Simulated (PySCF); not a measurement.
# C5H11O2: results and run times by method

C5H11O2 (SMILES CC(C)OC(C)[O-]) has 18 atoms, and is taken here with a charge of −1 and with spin multiplicity 1. A run at the ωB97X-D3(BJ)/ma-def2-TZVP level (311 basis functions) needed 31 s in PySCF, on 1 thread of an Arm Neoverse V2. Every run below took under a minute.

Neighbour distances: C–O 1.29 to 1.54 Å, C–C 1.52 to 1.54 Å, C–H 1.10 to 1.14 Å. Single points, computed with PySCF 2.14.0 (with in-house routines). Settings: density fitting. Each run used 1 thread of an Arm Neoverse V2.

| Method | Basis | Energy (hartree) | HOMO–LUMO gap (eV) | Wall time | Notes |
| --- | --- | --- | --- | --- | --- |
| HF | def2-SVP (153 functions) | −345.25860 | 13.52 | 3.0 s | continuum solvent, tetrahydrofuran |
| ωB97X-D3(BJ) | ma-def2-TZVP (311 functions) | −347.89004 | 6.84 | 31 s |  |

No ratio is drawn from the two times, since the runs differ in settings.

Times are wall-clock times, each measured once on a shared host, where other jobs can slow it. Results belong to these settings; their convergence is not shown here.
